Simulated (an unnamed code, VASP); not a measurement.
# Timings for Na4NI: PBE and r²SCAN

The system is a crystal of composition Na4NI. A run at the r²SCAN level (6 atoms, 8×8×4 k mesh) finished in 14 min in VASP, with 1 MPI rank on an Intel Xeon.

Starting cell: 6 atoms, space group P4/mmm, edges of 4.014, 4.014 and 6.918 Å, angles of 90°, 18.57 Å³ per atom. Relaxation of cell and atoms, computed with the unnamed code. Settings: plane waves to 420 eV with PAW; a 3×3×2 k mesh; no spin polarisation; PBE. Result: relaxed volume 28.00 Å³/atom, no gap.

Another cell: 6 atoms, space group P4/mmm, edges of 4.625, 4.625 and 8.084 Å, angles of 90°, 28.82 Å³ per atom. Single point with forces and stress, computed with VASP 6.6.1. Settings: plane waves to 660 eV with PAW (I, N, Na_pv); an 8×8×4 k mesh; no spin polarisation. r²SCAN took 14 min with 1 MPI rank on an Intel Xeon. Result: no gap, pressure −0.5 GPa, largest force 0.049 eV/Å.

The time of r²SCAN includes a first step with PBE, which took 3.9 min.

Each step of the r²SCAN run was launched with `mpirun -np 1 vasp_std > vasp.out`.

Times are wall-clock times, each measured once on a shared host, where other jobs can slow it. The unnamed code was a development build of December 2026. The 3×3×2 mesh is coarse, and a denser one would cost more. Results belong to these settings; their convergence is not shown here.
